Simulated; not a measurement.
# The cost of calculations on RbK15Cl16

The system is a periodic cell of composition RbK15Cl16. A run at the HSE06 level (64 atoms, 1×1×1 k mesh) finished in 28 s, on one NVIDIA GB300 GPU and 8 threads of an Arm Neoverse V2.

Cell: 64 atoms, space group Cmmm, edges of 12.528 Å, angles of 90°, 30.72 Å³ per atom. Single point with forces, populations and analysis of states, computed with an electronic-structure code. Settings: plane waves to 420 eV with PAW; a 1×1×1 k mesh; no spin polarisation. HSE06 took 28 s on one NVIDIA GB300 GPU and 8 threads of an Arm Neoverse V2. Result: gap 6.57 eV, largest force 0.013 eV/Å.

Starting cell: 64 atoms, edges of 12.524 Å, angles of 90°, 30.69 Å³ per atom. Relaxation of the atoms and part of the cell, run with an electronic-structure code. Further output: populations. Settings: plane waves to 420 eV with PAW; a 1×1×1 shifted k mesh; no spin polarisation; symmetry off. PBEsol took 7.3 s on one NVIDIA GB300 GPU and 8 threads of an Arm Neoverse V2. Result: relaxed volume 30.72 Å³/atom, gap 5.52 eV.

The HSE06 run was launched with `dft run in.yaml --threads 8 --pin off --max-ram 118750MiB --runs-dir r --events-out ev --progress --plain --backend cuda --devices 0,`.

Each time is the wall time of a single run on a host shared with other jobs, which makes it rough. Other jobs may have used the GPU too. The program was a development build of December 2026, and later builds may differ in speed. Gaps are read on the k mesh, which can miss the band edges. The results hold for the settings shown, and need not be converged.
